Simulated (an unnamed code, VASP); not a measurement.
What r²SCAN cost for Si16As

The system is a supercell of composition Si16As. A relaxation of the atoms at the r²SCAN level (17 atoms, 2×2×2 k mesh) finished in 4.0 min in the unnamed code, on 4 threads of an Arm Neoverse V2.

Starting cell: 17 atoms, edges of 7.679 Å, angles of 60°, 18.84 Å³ per atom. Relaxation of the atoms, computed with the unnamed code. Settings: plane waves to 500 eV with PAW (an earlier set); a 2×2×2 k mesh; spin-polarised. r²SCAN took 4.0 min on 4 threads of an Arm Neoverse V2. Result: no gap, net moment 1.00 μB.

Starting cell: 17 atoms, edges of 7.679 Å, angles of 60°, 18.84 Å³ per atom. Its atoms' positions may differ from those above. Relaxation of the atoms, run with VASP 6.6.1. Further output: populations. Settings: plane waves to 450 eV with PAW (As, Si); a 2×2×2 k mesh; spin-polarised; PBEsol. Result: no gap.

The r²SCAN run was launched with:
    dft run input.yaml --threads 4 --pin off --max-ram 10240MiB --backend cpu --events-out ev --progress --plain --runs-dir out

Times are wall-clock times, each measured once on a shared host, where other jobs can slow it. The times of the unnamed code are those of a development build of December 2026. The 2×2×2 mesh is coarse, and a denser one would cost more. Results belong to these settings; their convergence is not shown here.
